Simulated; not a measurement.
Timings for MgZrF6: PBEsol and r²SCAN

The system is a crystal of composition MgZrF6. A relaxation of cell and atoms at the r²SCAN+rVV10 level (8 atoms, 6×6×4 k mesh) needed 3.1 min, on 4 threads of an Intel Xeon at 2.5 GHz (Skylake/Cascade Lake). Every run below took under five minutes.

Starting cell: 8 atoms, space group Amm2, edges of 4.018, 4.018 and 7.824 Å, angles of 90°, 90° and 97.2°, 15.66 Å³ per atom. Relaxation of cell and atoms, computed with an electronic-structure code. Settings: plane waves to 500 eV with PAW; a 6×6×4 k mesh; no spin polarisation. r²SCAN+rVV10 took 3.1 min on 4 threads of an Intel Xeon at 2.5 GHz (Skylake/Cascade Lake). Result: relaxed volume 14.68 Å³/atom, gap 1.90 eV.

Starting cell: 8 atoms, edges of 4.061, 4.061 and 7.691 Å, angles of 90°, 90° and 89.5°, 15.86 Å³ per atom. Relaxation of cell and atoms, computed with an electronic-structure code. Settings: plane waves to 420 eV with PAW; a 6×6×4 k mesh; no spin polarisation. PBEsol took 2.4 min on 4 threads of an Intel Xeon at 2.5 GHz (Skylake/Cascade Lake). Result: relaxed volume 15.66 Å³/atom, gap 1.48 eV.

The r²SCAN+rVV10 run was launched with:
    dft run input.yaml --threads 4 --pin off --max-ram 4608MiB --backend cpu --events-out ev --progress --plain --runs-dir out

Times are wall-clock times, each measured once on a host shared with other jobs, which makes it rough. The program was a development build of December 2026, and later builds may differ in speed. Gaps are read on the k mesh, which can miss the band edges. Results belong to these settings; their convergence is not shown here.
